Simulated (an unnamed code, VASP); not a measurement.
# ZrCdS3 at 2 levels of theory: results, times and hardware

The system is a crystal of composition ZrCdS3. A relaxation of cell and atoms at the r²SCAN+rVV10 level (5 atoms, 6×6×6 k mesh) finished in 16 min in VASP, with 1 MPI rank on an AMD EPYC (Zen 4).

Starting cell: 5 atoms, space group Pm-3m, edges of 4.922 Å, angles of 90°, 23.85 Å³ per atom. Relaxation of cell and atoms, computed with VASP 6.6.1. Settings: plane waves to 550 eV with PAW (Cd, S, Zr_sv); a 6×6×6 k mesh; no spin polarisation. r²SCAN+rVV10 took 16 min with 1 MPI rank on an AMD EPYC (Zen 4). Result: relaxed volume 24.24 Å³/atom, no gap.

The time of r²SCAN+rVV10 includes a first relaxation with PBE, which took 2.0 min.

Starting cell: 5 atoms, space group Pm-3m, edges of 5.579 Å, angles of 90°, 34.72 Å³ per atom. Relaxation of cell and atoms, computed with the unnamed code. Settings: plane waves to 420 eV with PAW; a 4×4×4 k mesh; no spin polarisation; PBEsol. Result: relaxed volume 23.85 Å³/atom, no gap.

Each step of the r²SCAN+rVV10 run was launched with `mpirun -np 1 vasp_std > vasp.out`.

Each time is the wall time of a single run on a host shared with other jobs, which makes it rough. The results hold for the settings shown, and need not be converged.
